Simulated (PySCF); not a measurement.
# What B97-2 and PBE0 cost for C3H6GeO4

C3H6GeO4 (SMILES O=COC1C[O][GeH2][O]1) has 14 atoms, and is taken here as neutral and with spin multiplicity 1. An NMR calculation at the PBE0/pcSseg-1 level (190 basis functions) took 30 s in PySCF, on 1 thread of an Arm Neoverse V1. Every run below took under a minute.

Neighbour distances include: Ge–O 1.79 to 1.80 Å, C–O 1.20 to 1.44 Å, C–C 1.53 Å, Ge–H 1.53 Å. NMR calculations, computed with PySCF 2.14.0 (with in-house routines). Settings: pcSseg-1 (190 functions); density fitting. Each one ran with 1 thread of an Arm Neoverse V1.
- B97-2: 30 s; mean C shielding 74.7 ppm, mean H shielding 25.72 ppm, HOMO–LUMO gap 7.67 eV
- PBE0 (continuum solvent, acetonitrile): 30 s; mean C shielding 72.9 ppm, mean H shielding 25.43 ppm, HOMO–LUMO gap 8.00 eV

No cost ratio is given, since the runs differ in settings.

Each time is the wall time of a single run on a host shared with other jobs, which makes it rough. The results hold for the settings shown, and need not be converged.
